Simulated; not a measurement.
What HF and r²SCAN cost for BSi2H2ClF2

BSi2H2ClF2 has 8 atoms, and is taken here as neutral and with spin multiplicity 1. A run at the r²SCAN-D4/def2-SVP level (106 basis functions) took 1.2 s, on 2 threads of an Intel Xeon 6975P-C (Granite Rapids). Every run below took under ten seconds.

Neighbour distances include: Si–Cl 2.07 Å, Si–F 1.61 to 1.62 Å, B–Si 1.82 Å, Si–H 1.46 Å. No bond of normal length joins BSiH2Cl and SiF2, which come within 2.94 Å. Single points, run with an electronic-structure code. Hardware for each run: 2 threads of an Intel Xeon 6975P-C (Granite Rapids).

Method     Basis                     Energy (hartree)  HOMO–LUMO gap (eV)  Wall time  Notes
r²SCAN-D4  def2-SVP (106 functions)  −1264.22869       1.32                1.2 s      no search from other starts
HF         STO-3G (44 functions)     −1247.28406       –                   0.18 s

No ratio is drawn from the two times, since the runs differ in settings.

The r²SCAN-D4/def2-SVP run was launched with:
    dft run input.yaml --threads 2 --pin off --max-ram 4350MiB --events-out events.jsonl --progress --plain --runs-dir runs

Each time is the wall time of a single run on a shared host, where other jobs can slow it. The program was a development build of December 2026, and later builds may differ in speed. Unless noted, its times include a search for a lower state from other starts. Results belong to these settings; their convergence is not shown here.
